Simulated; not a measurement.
# CFeO at 4 levels of theory: results, times and hardware

CFeO (SMILES O=[C]=[Fe]) has 3 atoms, and is taken here as neutral and with spin multiplicity 1. A geometry optimisation at the B2PLYP/def2-TZVPP level (126 basis functions) needed 79 s, on 2 threads of an Intel Xeon at 2.5 GHz (Skylake/Cascade Lake). Every run below took under five minutes.

Neighbour distances at the start: Fe–C 1.68 Å, C–O 1.15 Å. Geometry optimisations, run with an electronic-structure code. Settings: def2-TZVPP (126 functions). Each one ran with 2 threads of an Intel Xeon at 2.5 GHz (Skylake/Cascade Lake).
- PBE-D4: 62 s; energy −1376.65768 hartree, dipole 3.36 D
- r²SCAN-D4: 84 s; energy −1376.91088 hartree, dipole 3.42 D
- B3LYP-D4: 29 s; energy −1377.02650 hartree, dipole 3.07 D
- B2PLYP (7 frozen orbitals): 79 s; energy −1376.76654 hartree

No ratio to PBE-D4 is drawn for r²SCAN-D4, B3LYP-D4 or B2PLYP, because of possibly different numbers of steps.

The B2PLYP run was launched with `dft run input.yaml --threads 2 --pin off --max-ram 5120MiB --backend cpu --events-out ev --progress --plain --runs-dir out`.

Times are wall-clock times, each measured once on a host shared with other jobs, which makes it rough. The times of the program are those of a development build of December 2026. Unless noted, its times include a search for a lower state from other starts. Results belong to these settings; their convergence is not shown here.
